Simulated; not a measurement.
# How long does B3LYP take for HfH3O2Cl2F?

HfH3O2Cl2F has 9 atoms, and is taken here as neutral and with spin multiplicity 1. A geometry optimisation at the B3LYP-D4/def2-SVP level (125 basis functions) finished in 48 s, on 4 threads of an Arm Neoverse V1.

Neighbour distances at the start: Hf–Cl 2.37 to 2.49 Å, Hf–O 1.90 to 1.91 Å, F–H 0.93 Å, O–H 0.96 Å. No bond of normal length joins HfH2O2Cl2 and HF, which come within 2.57 Å. Geometry optimisation, run with an electronic-structure code. Settings: def2-SVP (125 functions); core potential. B3LYP-D4 took 48 s on 4 threads of an Arm Neoverse V1. Result: energy −1220.40204 hartree, dipole 2.91 D.

Neighbour distances at the start: Hf–Cl 2.37 to 2.38 Å, Hf–O 1.92 to 2.03 Å, F–H 0.93 Å, O–H 0.97 Å. No bond of normal length joins HfH2O2Cl2 and HF, which come within 2.20 Å. Geometry optimisation, computed with an electronic-structure code. Settings: def2-SVP (125 functions); core potential. BLYP-D4 took 77 s on 4 threads of an Arm Neoverse V1. Result: energy −1220.32638 hartree, dipole 2.65 D.

The B3LYP-D4 run was launched with `dft run input.yaml --threads 4 --pin off --max-ram 5120MiB --backend cpu --events-out ev --progress --plain --runs-dir out`.

Times are wall-clock times, each measured once on a shared host, where other jobs can slow it. The program was a development build of December 2026, and later builds may differ in speed. Unless noted, its times include a search for a lower state from other starts. The results hold for the settings shown, and need not be converged.
